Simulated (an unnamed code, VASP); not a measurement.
Be3CdSe4: results and run times by method

The system is a crystal of composition Be3CdSe4. A relaxation of cell and atoms at the r²SCAN+rVV10 level (8 atoms, 6×6×6 k mesh) finished in 34 min in VASP, with 1 MPI rank on an Intel Xeon.

Starting cell: 8 atoms, space group I-43m, edges of 5.653 Å, angles of 109.5°, 17.39 Å³ per atom. Relaxation of cell and atoms, computed with VASP 6.6.1. Settings: plane waves to 660 eV with PAW (Be, Cd, Se); a 6×6×6 k mesh; no spin polarisation. r²SCAN+rVV10 took 34 min with 1 MPI rank on an Intel Xeon. Result: relaxed volume 18.10 Å³/atom, no gap.

The time of r²SCAN+rVV10 includes a first relaxation with PBE, which took 4.5 min.

Starting cell: 8 atoms, edges of 5.669, 5.696 and 5.683 Å, angles of 111°, 109.4° and 108.9°, 17.46 Å³ per atom. Relaxation of cell and atoms, run with the unnamed code. Settings: plane waves to 420 eV with PAW; a 4×4×4 k mesh; no spin polarisation; PBEsol. Result: relaxed volume 20.12 Å³/atom, gap 1.88 eV.

Each step of the r²SCAN+rVV10 run was launched with:
    mpirun -np 1 vasp_std > vasp.out

Each time is the wall time of a single run on a host shared with other jobs, which makes it rough. The unnamed code was a development build of December 2026. Gaps are read on the k mesh, which can miss the band edges. Results belong to these settings; their convergence is not shown here.
